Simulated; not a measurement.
How long does r²SCAN take for C4H6ClNSi?

C4H6ClNSi (SMILES NC1=CC(Cl)=C[SiH2]1) has 13 atoms, and is taken here as neutral and with spin multiplicity 1. A run at the r²SCAN-D4/def2-SVP level (136 basis functions) finished in 1.9 s, on 2 threads of an Intel Xeon 6975P-C (Granite Rapids).

Neighbour distances include: C–Cl 1.73 Å, Si–C 1.87 to 1.91 Å, C–N 1.37 Å, C–C 1.34 to 1.44 Å. Single points, computed with an electronic-structure code. Hardware for each run: 2 threads of an Intel Xeon 6975P-C (Granite Rapids).

Method     Basis                     Energy (hartree)  HOMO–LUMO gap (eV)  Wall time  Notes
r²SCAN-D4  def2-SVP (136 functions)  −959.88322        2.98                1.9 s      no search from other starts
HF         STO-3G (49 functions)     −946.98397        –                   0.28 s

No cost ratio is given, since the runs differ in settings.

The r²SCAN-D4/def2-SVP run was launched with:
    dft run input.yaml --threads 2 --pin off --max-ram 5220MiB --events-out events.jsonl --progress --plain --runs-dir runs

Times are wall-clock times, each measured once on a shared host, where other jobs can slow it. The times of the program are those of a development build of December 2026. Unless noted, its times include a search for a lower state from other starts. The results hold for the settings shown, and need not be converged.
